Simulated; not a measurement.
# The cost of calculations on CH3FGa2Si

CH3FGa2Si has 8 atoms, and is taken here as neutral and with spin multiplicity 1. A run at the r²SCAN-D4/def2-SVP level (125 basis functions) needed 2.0 s, on 2 threads of an Intel Xeon Platinum 8488C (Sapphire Rapids). Every run below took under ten seconds.

Neighbour distances include: Ga–Si 2.67 Å, Ga–F 2.10 Å, Ga–C 2.32 Å, Si–C 1.85 Å. Single points, run with an electronic-structure code. Hardware for each run: 2 threads of an Intel Xeon Platinum 8488C (Sapphire Rapids).

| Method | Basis | Energy (hartree) | HOMO–LUMO gap (eV) | Wall time | Notes |
| --- | --- | --- | --- | --- | --- |
| r²SCAN-D4 | def2-SVP (125 functions) | −4278.16200 | 2.08 | 2.0 s | no search from other starts |
| HF | STO-3G (58 functions) | −4224.36459 | – | 4.2 s |  |

No ratio is drawn from the two times, since the runs differ in settings.

The r²SCAN-D4/def2-SVP run was launched with `dft run input.yaml --threads 2 --pin off --max-ram 4350MiB --events-out events.jsonl --progress --plain --runs-dir runs`.

Times are wall-clock times, each measured once on a host shared with other jobs, which makes it rough. The times of the program are those of a development build of December 2026. Unless noted, its times include a search for a lower state from other starts. The results hold for the settings shown, and need not be converged.
